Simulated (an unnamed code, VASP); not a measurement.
# Timings for Cd6Se6: r²SCAN

The system is an interface cell of composition Cd6Se6. A relaxation of the atoms and part of the cell at the r²SCAN level (12 atoms, 9×9×2 k mesh) finished in 2.3 min in the unnamed code, on 4 threads of an Intel Xeon Platinum 8488C (Sapphire Rapids).

Starting cell: 12 atoms, edges of 4.337, 4.337 and 21.248 Å, angles of 90°, 90° and 120°. Relaxation of the atoms and part of the cell, run with the unnamed code. Further output: fields on a grid. Settings: plane waves to 500 eV with PAW (an earlier set); a 9×9×2 k mesh; no spin polarisation. r²SCAN took 2.3 min on 4 threads of an Intel Xeon Platinum 8488C (Sapphire Rapids). Result: gap 1.05 eV.

Another structure of this composition: 12 atoms, edges of 4.381, 4.381 and 21.466 Å, angles of 90°, 90° and 120°. Single point with forces and stress, run with VASP 6.6.1. Settings: plane waves to 400 eV with PAW (Cd, Se); a 9×9×2 k mesh; no spin polarisation. PBE result: gap 0.51 eV.

The r²SCAN run was launched with `dft run input.yaml --threads 4 --pin off --max-ram 10240MiB --backend cpu --events-out ev --progress --plain --runs-dir out`.

Times are wall-clock times, each measured once on a host shared with other jobs, which makes it rough. The times of the unnamed code are those of a development build of December 2026. Gaps lie between the cell's highest filled and lowest empty level on the k mesh. Results belong to these settings; their convergence is not shown here.
